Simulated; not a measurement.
# What PBE and r²SCAN cost for MoCr2Ge6

The system is a crystal of composition MoCr2Ge6. A run at the r²SCAN level (9 atoms, 10×10×10 k mesh) finished in 1.9 min, on 4 threads of an Intel Xeon Platinum 8375C (Ice Lake). Every run below took under five minutes.

Cell: 9 atoms, space group Fmmm, edges of 8.045, 7.311 and 4.688 Å, angles of 81°, 63.9° and 35.1°, 14.54 Å³ per atom. Single points with forces and stress, computed with an electronic-structure code. Settings: no spin polarisation. Each run used 4 threads of an Intel Xeon Platinum 8375C (Ice Lake).

| Method | Basis | k mesh | Gap (eV) | Pressure (GPa) | Largest force (eV/Å) | Wall time | Notes |
| --- | --- | --- | --- | --- | --- | --- | --- |
| LDA | PAW, 420 eV | 10×10×10 | none | −9.6 | 0.111 | 73 s | also bands on a path, DOS, Bader charges, populations and fields on a grid |
| PBE | PAW, 420 eV | 4×4×4 | none | 0.0 | 0.042 | 2.5 s |  |
| r²SCAN | PAW, 500 eV | 10×10×10 | none | −4.2 | 0.129 | 1.9 min | also bands on a path, DOS, Bader charges, populations and fields on a grid |

No ratio to PBE is drawn for r²SCAN, since the runs differ in settings.

The r²SCAN run was launched with `dft run input.yaml --threads 4 --pin off --max-ram 8192MiB --backend cpu --events-out ev --progress --plain --runs-dir out`.

Times are wall-clock times, each measured once on a shared host, where other jobs can slow it. The program was a development build of December 2026, and later builds may differ in speed. Results belong to these settings; their convergence is not shown here.
